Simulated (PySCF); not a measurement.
C2H9AsSi: results and run times by method

C2H9AsSi (SMILES C[SiH2][AsH]C) has 13 atoms, and is taken here as neutral and with spin multiplicity 1. An NMR calculation at the B3LYP/pcSseg-1 level (144 basis functions) needed 11 s in PySCF, on 1 thread of an Arm Neoverse V1.

Neighbour distances include: Si–As 2.37 Å, C–As 1.98 Å, Si–C 1.88 Å, As–H 1.53 Å. NMR calculations, computed with PySCF 2.14.0 (with in-house routines). Settings: pcSseg-1 (144 functions); density fitting.

Method  Mean C shielding (ppm)  Mean H shielding (ppm)  HOMO–LUMO gap (eV)  Wall time  Hardware
LDA     185.3                   29.02                   5.32                15 s       1 thread, Arm Neoverse V1
PBE     183.1                   29.46                   5.38                17 s       1 thread, Arm Neoverse V1
B3LYP   182.1                   29.72                   6.82                11 s       1 thread, Arm Neoverse V1
PBE0    187.9                   29.58                   7.26                6.0 s      1 thread, AMD EPYC 9R45 (Zen 5)

On like hardware and at like settings, B3LYP took about 0.65 times as long as PBE. A ratio under one can come from fewer iterations or a quieter host. No ratio to PBE is drawn for PBE0, since the runs differ in hardware.

Each time is the wall time of a single run on a host shared with other jobs, which makes it rough. The results hold for the settings shown, and need not be converged.
